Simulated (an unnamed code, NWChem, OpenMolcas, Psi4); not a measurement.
# C2H5O at 15 levels of theory: results, times and hardware

C2H5O has 8 atoms, and is taken here with a charge of +1 and with spin multiplicity 1. A run at the CCSD(T)/aug-cc-pVDZ level (114 basis functions) needed 9.4 min in NWChem, on 1 thread of an AMD EPYC 9R45 (Zen 5).

Neighbour distances: C–O 1.36 Å, C–C 1.52 Å, C–H 1.09 to 1.11 Å. Single points, run with NWChem 7.3.0. Settings: aug-cc-pVDZ (114 functions).

| Method | Energy (hartree) | Correlation energy (hartree) | HOMO–LUMO gap (eV) | Wall time | Hardware | Notes |
| --- | --- | --- | --- | --- | --- | --- |
| BLYP | −153.91882 | – | – | 97 s | 1 thread, AMD EPYC 9R45 (Zen 5) |  |
| r²SCAN | −153.87498 | – | – | 77 s | 1 thread, AMD EPYC 9R45 (Zen 5) |  |
| HF | −153.03069 | – | 10.78 | 1.9 min | 1 thread, Intel Xeon 6975P-C (Granite Rapids) |  |
| B3LYP | −153.96110 | – | 1.68 | 3.6 min | 1 thread, Intel Xeon Platinum 8259CL (Cascade Lake) |  |
| PBE0 | −153.77827 | – | – | 19 s | 1 thread, AMD EPYC 9R45 (Zen 5) |  |
| ωB97X | −153.90875 | – | 7.03 | 1.9 min | 1 thread, AMD EPYC 9R14 (Zen 4) |  |
| B2PLYP | −153.80142 | – | – | 42 s | 1 thread, AMD EPYC 9R14 (Zen 4) | 3 frozen orbitals |
| MP2 | −153.48849 | −0.45779 | – | 1.9 min | 1 thread, Intel Xeon 6975P-C (Granite Rapids) | 3 frozen orbitals |
| CCSD(T) | −153.56914 | −0.53844 | – | 9.4 min | 1 thread, AMD EPYC 9R45 (Zen 5) | 3 frozen orbitals |

With matching settings and hardware, r²SCAN took about 0.80 times as long as BLYP, and PBE0 about 0.19 times. A ratio under one can come from fewer iterations or a quieter host. No ratio to BLYP is drawn for the other higher levels, since the runs differ in hardware or settings. MP2 gives 85 % of the correlation energy of CCSD(T).

The geometry is the same as above. Single points, run with the unnamed code.

| Method | Basis | Energy (hartree) | Correlation energy (hartree) | HOMO–LUMO gap (eV) | Hardware | Notes |
| --- | --- | --- | --- | --- | --- | --- |
| PBE | aug-cc-pVDZ (114 functions) | −153.78467 | – | – | 1 thread, Intel Xeon 6975P-C (Granite Rapids) |  |
| r²SCAN | aug-cc-pVDZ (114 functions) | −153.87499 | – | – | 1 thread, Intel Xeon 6975P-C (Granite Rapids) |  |
| HF | aug-cc-pVDZ (114 functions) | −153.03069 | – | 10.78 | 1 thread, Intel Xeon 6975P-C (Granite Rapids) |  |
| ωB97M-V | aug-cc-pVDZ (114 functions) | −153.88131 | – | 7.08 | 1 thread, Intel Xeon 6975P-C (Granite Rapids) |  |
| MP2 | aug-cc-pVDZ (114 functions) | −153.48849 | −0.45779 | – | 1 thread, Intel Xeon 6975P-C (Granite Rapids) | 3 frozen orbitals |
| MRCISD+Q(4,5) | STO-3G (20 functions) | −151.35857 | – | – | 1 thread, Arm Neoverse N1 |  |
| CCSD(T) | aug-cc-pVDZ (114 functions) | −153.56914 | −0.53844 | – | 1 thread, Intel Xeon 6975P-C (Granite Rapids) | 3 frozen orbitals |

No ratio to PBE/aug-cc-pVDZ is drawn for the higher levels, because of different hardware or settings or searches for a lower state. MP2/aug-cc-pVDZ gives 85 % of the correlation energy of CCSD(T)/aug-cc-pVDZ. The T1 diagnostic reaches 0.054, so coupled cluster is less dependable here than usual.

The geometry is the same as above. Single points, run with Psi4 1.11. Settings: aug-cc-pVDZ (114 functions).

| Method | Energy (hartree) | Correlation energy (hartree) | HOMO–LUMO gap (eV) | Hardware | Notes |
| --- | --- | --- | --- | --- | --- |
| HF | −153.03069 | – | 10.78 | 1 thread, Intel Xeon 6975P-C (Granite Rapids) |  |
| HSE06 | −153.79134 | – | 1.40 | 1 thread, Intel Xeon 6975P-C (Granite Rapids) | also forces |
| DSD-PBEP86 | −153.63878 | – | – | 1 thread, Intel Xeon Platinum 8488C (Sapphire Rapids) | 3 frozen orbitals |
| MP2 | −153.48849 | −0.45779 | – | 1 thread, Intel Xeon 6975P-C (Granite Rapids) | 3 frozen orbitals |
| MP3 | −153.52179 | −0.49110 | – | 1 thread, Intel Xeon Platinum 8488C (Sapphire Rapids) | 3 frozen orbitals |

The geometry is the same as above. Single points, computed with OpenMolcas 26.06. Settings: aug-cc-pVDZ (114 functions). Each run used 1 thread of an Arm Neoverse V1.

| Method | Energy (hartree) | Correlation energy (hartree) | HOMO–LUMO gap (eV) | Notes |
| --- | --- | --- | --- | --- |
| PBE | −153.78467 | – | 0.71 |  |
| r²SCAN | −153.85247 | – | 0.83 |  |
| HF | −153.03069 | – | 10.78 |  |
| PBE0 | −153.77827 | – | 2.20 |  |
| MP2 | −153.48849 | −0.45779 | – | 3 frozen orbitals |
| CCSD(T) | −153.56914 | −0.53844 | – | 3 frozen orbitals; Cholesky decomposition |

The CCSD(T)/aug-cc-pVDZ (NWChem) run was launched with `nwchem test.nw > test.out`.

Each time is the wall time of a single run on a host shared with other jobs, which makes it rough. The results hold for the settings shown, and need not be converged.
